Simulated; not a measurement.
# CH5ISnZn: results and run times by method

CH5ISnZn has 9 atoms, and is taken here as neutral and with spin multiplicity 1. A run at the CCSD(T)/def2-SVP level (122 basis functions) took 49 s, on 2 threads of an Arm Neoverse V1. Every run below took under a minute.

Neighbour distances include: Zn–I 2.45 Å, Zn–Sn 2.61 Å, Sn–C 2.29 Å, Sn–H 1.93 Å. Single points, computed with an electronic-structure code. Settings: core potential. Hardware for each run: 2 threads of an Arm Neoverse V1.

| Method | Basis | Energy (hartree) | Correlation energy (hartree) | HOMO–LUMO gap (eV) | Dipole (D) | Wall time | Notes |
| --- | --- | --- | --- | --- | --- | --- | --- |
| PBE0 | def2-TZVPD (248 functions) | −2332.30114 | – | 5.82 | 3.58 | 17 s | also forces |
| MP2 | def2-TZVPP (265 functions) | −2330.50089 | −1.85313 | – | – | 13 s | 14 frozen orbitals |
| CCSD(T) | def2-SVP (122 functions) | −2329.14187 | −0.79915 | – | – | 49 s | 14 frozen orbitals |

No ratio to PBE0/def2-TZVPD is drawn for MP2/def2-TZVPP or CCSD(T)/def2-SVP, since the runs differ in settings.

The CCSD(T)/def2-SVP run was launched with `dft run input.yaml --threads 2 --pin off --max-ram 4350MiB --events-out events.jsonl --progress --plain --runs-dir runs`.

Each time is the wall time of a single run on a shared host, where other jobs can slow it. The program was a development build of December 2026, and later builds may differ in speed. Unless noted, its times include a search for a lower state from other starts. Results belong to these settings; their convergence is not shown here.
